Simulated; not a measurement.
# C4H8O2Se: results and run times by method

C4H8O2Se (SMILES CCOC(=O)C[SeH]) has 15 atoms, and is taken here as neutral and with spin multiplicity 1. A run at the CCSD(T)/def2-SVP level (156 basis functions) took 51 s, on 4 threads of an Intel Xeon Platinum 8175M (Skylake). Every run below took under a minute.

Neighbour distances include: C–Se 1.97 Å, C–O 1.21 to 1.44 Å, C–C 1.51 Å, Se–H 1.47 Å. Single points, computed with an electronic-structure code. Each run used 4 threads of an Intel Xeon Platinum 8175M (Skylake).
- MP2 (def2-TZVPP, 346 functions; 15 frozen orbitals): 15 s; energy −2707.24505 hartree, correlation energy −1.41272 hartree
- CCSD(T) (def2-SVP, 156 functions; 15 frozen orbitals): 51 s; energy −2706.42276 hartree, correlation energy −1.24296 hartree

No cost ratio is given, since the runs differ in settings.

Another geometry was used too. Neighbour distances include: C–Se 1.96 Å, C–O 1.20 to 1.43 Å, C–C 1.51 to 1.52 Å, Se–H 1.44 Å. Single point, run with an electronic-structure code. Settings: def2-SVP (156 functions); no search from other starts. r²SCAN-D4 took 2.0 s on 4 threads of an Intel Xeon Platinum 8175M (Skylake). Result: energy −2708.55166 hartree.

The CCSD(T)/def2-SVP run was launched with `dft run input.yaml --threads 4 --pin off --max-ram 7830MiB --events-out events.jsonl --progress --plain --runs-dir runs`.

Times are wall-clock times, each measured once on a host shared with other jobs, which makes it rough. The times of the program are those of a development build of December 2026. Unless noted, its times include a search for a lower state from other starts. Results belong to these settings; their convergence is not shown here.
